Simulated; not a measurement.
# The cost of calculations on SiNH6S

SiNH6S has 9 atoms, and is taken here with a charge of +1 and with spin multiplicity 1. A run at the CCSD(T)/def2-TZVPP level (199 basis functions) took 45 s, on 2 threads of an Intel Xeon Platinum 8375C (Ice Lake).

Neighbour distances include: N–S 1.79 Å, Si–N 1.89 Å, S–H 1.35 Å, Si–H 1.47 Å. Single points, computed with an electronic-structure code. Settings: def2-TZVPP (199 functions). Each run used 2 threads of an Intel Xeon Platinum 8375C (Ice Lake).

| Method | Energy (hartree) | Correlation energy (hartree) | HOMO–LUMO gap (eV) | Wall time | Notes |
| --- | --- | --- | --- | --- | --- |
| PBE-D4 | −745.42476 | – | – | 2.8 s |  |
| r²SCAN-D4 | −745.72842 | – | – | 4.8 s |  |
| B3LYP-D4 | −745.87165 | – | – | 3.7 s |  |
| PBE0-D4 | −745.49231 | – | 6.24 | 3.9 s |  |
| ωB97M-V | −745.73987 | – | – | 10 s |  |
| CCSD(T) | −744.79275 | −0.58546 | – | 45 s | 11 frozen orbitals |

With matching settings and hardware, r²SCAN-D4 took about 1.7 times as long as PBE-D4, ωB97M-V about 3.6 times and CCSD(T) about 16 times.

The CCSD(T) run was launched with `dft run in.yaml --threads 2 --pin off --events-out ev --progress --plain --max-ram 4352MiB`.

Times are wall-clock times, each measured once on a host shared with other jobs, which makes it rough. The program was a development build of December 2026, and later builds may differ in speed. Unless noted, its times include a search for a lower state from other starts. Results belong to these settings; their convergence is not shown here.
